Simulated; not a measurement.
# How long does CCSD(T) take for C3H11BFN?

C3H11BFN (SMILES C[NH2+][B-](C)(C)F) has 17 atoms, and is taken here as neutral and with spin multiplicity 1. A run at the CCSD(T)/def2-SVP level (139 basis functions) took 24 s, on 4 threads of an Arm Neoverse V2.

Neighbour distances include: B–F 1.41 Å, C–N 1.47 Å, B–N 1.68 Å, B–C 1.61 Å. Single points, computed with an electronic-structure code. Each one ran with 4 threads of an Arm Neoverse V2.

| Method | Basis | Energy (hartree) | Correlation energy (hartree) | HOMO–LUMO gap (eV) | Dipole (D) | Wall time | Notes |
| --- | --- | --- | --- | --- | --- | --- | --- |
| BLYP-D4 | def2-TZVPP (340 functions) | −300.49817 | – | 5.23 | – | 3.5 s |  |
| revPBE-D4 | def2-TZVPP (340 functions) | −300.53281 | – | 5.34 | – | 3.5 s |  |
| B97M-V | def2-TZVPP (340 functions) | −300.56913 | – | 5.92 | – | 15 s |  |
| r²SCAN-D4 | def2-TZVPP (340 functions) | −300.43585 | – | 6.32 | 5.07 | 8.0 s | also forces |
| HSE06-D4 | def2-TZVPP (340 functions) | −300.24466 | – | 6.83 | – | 5.5 s |  |
| LC-ωPBE | def2-TZVPP (340 functions) | −300.42724 | – | 12.45 | – | 4.0 s |  |
| PBE0-D4 | def2-TZVPP (340 functions) | −300.26234 | – | 7.61 | – | 4.7 s |  |
| PBE-QIDH | def2-TZVPP (340 functions) | −300.21960 | – | – | – | 11 s | 6 frozen orbitals |
| MP2 | def2-TZVPP (340 functions) | −299.91565 | −1.12884 | – | – | 7.0 s | 6 frozen orbitals |
| RPA@PBE | def2-TZVPP (340 functions) | −300.57926 | −1.85229 | – | – | 12 s | 6 frozen orbitals |
| CCSD(T) | def2-SVP (139 functions) | −299.43882 | −0.99453 | – | – | 24 s | 6 frozen orbitals |

On like hardware and at like settings, PBE-QIDH/def2-TZVPP took about 3.0 times as long as BLYP-D4/def2-TZVPP, MP2/def2-TZVPP about 2.0 times and RPA@PBE/def2-TZVPP about 3.3 times. No ratio to BLYP-D4/def2-TZVPP is drawn for r²SCAN-D4/def2-TZVPP or CCSD(T)/def2-SVP, since the runs differ in settings.

The CCSD(T)/def2-SVP run was launched with `dft run in.yaml --threads 4 --pin off --events-out ev --progress --plain --max-ram 11315MiB`.

Each time is the wall time of a single run on a shared host, where other jobs can slow it. The program was a development build of December 2026, and later builds may differ in speed. Unless noted, its times include a search for a lower state from other starts. The results hold for the settings shown, and need not be converged.
